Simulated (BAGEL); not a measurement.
# How long does B3LYP take for CH3BF3?

CH3BF3 (SMILES F[BH2-]C(F)F) has 8 atoms, and is taken here with a charge of −1 and with spin multiplicity 1. A run at the B3LYP/cc-pVDZ level (85 basis functions) needed 7.2 s in BAGEL, on 1 thread of an Arm Neoverse V1.

Neighbour distances include: C–F 1.39 Å, B–F 1.44 Å, B–C 1.66 Å, C–H 1.10 Å. Single points, run with BAGEL 1.2.2. Settings: cc-pVDZ (85 functions); density fitting with qzvpp-jkfit. Hardware for each run: 1 thread of an Arm Neoverse V1.
- HF: 1.1 s; energy −362.68567 hartree, HOMO–LUMO gap 16.51 eV
- B3LYP: 7.2 s; energy −364.38066 hartree, HOMO–LUMO gap 8.85 eV
- PBE0: 6.6 s; energy −364.01087 hartree, HOMO–LUMO gap 9.46 eV

No ratio to HF is drawn for B3LYP or PBE0, because of a very short run.

The B3LYP run was launched with `BAGEL_NUM_THREADS=1 BAGEL dft.json > dft.out`.

Each time is the wall time of a single run on a shared host, where other jobs can slow it. Results belong to these settings; their convergence is not shown here.
